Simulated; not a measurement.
# The cost of calculations on CH5ClGaN

CH5ClGaN (SMILES [CH3][Ga]([NH2])[Cl]) has 9 atoms, and is taken here as neutral and with spin multiplicity 1. A run at the CCSD(T)/def2-TZVPP level (222 basis functions) finished in 74 s, on 4 threads of an Arm Neoverse V2. Every run below took under five minutes.

Neighbour distances include: Ga–Cl 2.16 Å, Ga–N 1.80 Å, Ga–C 1.95 Å, N–H 1.00 to 1.01 Å. Single points, run with an electronic-structure code. Each run used 4 threads of an Arm Neoverse V2.

| Method | Basis | Energy (hartree) | Correlation energy (hartree) | HOMO–LUMO gap (eV) | Dipole (D) | Wall time | Notes |
| --- | --- | --- | --- | --- | --- | --- | --- |
| BLYP-D4 | def2-TZVPP (222 functions) | −2481.10182 | – | 5.12 | – | 1.4 s |  |
| revPBE-D4 | def2-TZVPP (222 functions) | −2480.82777 | – | 5.24 | – | 1.4 s |  |
| B97M-V | def2-TZVPP (222 functions) | −2480.56943 | – | 5.64 | – | 6.0 s |  |
| r²SCAN-D4 | def2-TZVPP (222 functions) | −2480.97378 | – | 5.77 | 2.91 | 3.3 s | also forces |
| CAM-B3LYP-D4 | def2-TZVPP (222 functions) | −2481.15899 | – | 9.72 | – | 2.4 s |  |
| HSE06-D4 | def2-TZVPP (222 functions) | −2480.54083 | – | 6.60 | – | 2.2 s |  |
| PBE0-D4 | def2-TZVPP (222 functions) | −2480.55484 | – | 7.37 | – | 1.9 s |  |
| PBE-QIDH | def2-TZVPP (222 functions) | −2480.12028 | – | – | – | 3.5 s | 16 frozen orbitals |
| MP2 | def2-QZVPP (423 functions) | −2479.28833 | −1.10459 | – | – | 13 s | 16 frozen orbitals |
| RPA@PBE | def2-TZVPP (222 functions) | −2479.36322 | −1.29723 | – | – | 3.7 s | 16 frozen orbitals |
| CCSD(T) | def2-TZVPP (222 functions) | −2479.00047 | −0.87450 | – | – | 74 s | 16 frozen orbitals |

On like hardware and at like settings, PBE-QIDH/def2-TZVPP took about 2.6 times as long as BLYP-D4/def2-TZVPP, RPA@PBE/def2-TZVPP about 2.7 times and CCSD(T)/def2-TZVPP about 54 times. No ratio to BLYP-D4/def2-TZVPP is drawn for r²SCAN-D4/def2-TZVPP or MP2/def2-QZVPP, since the runs differ in settings.

The CCSD(T)/def2-TZVPP run was launched with `dft run in.yaml --threads 4 --pin off --events-out ev --progress --plain --max-ram 10444MiB`.

Each time is the wall time of a single run on a host shared with other jobs, which makes it rough. The times of the program are those of a development build of December 2026. Unless noted, its times include a search for a lower state from other starts. The results hold for the settings shown, and need not be converged.
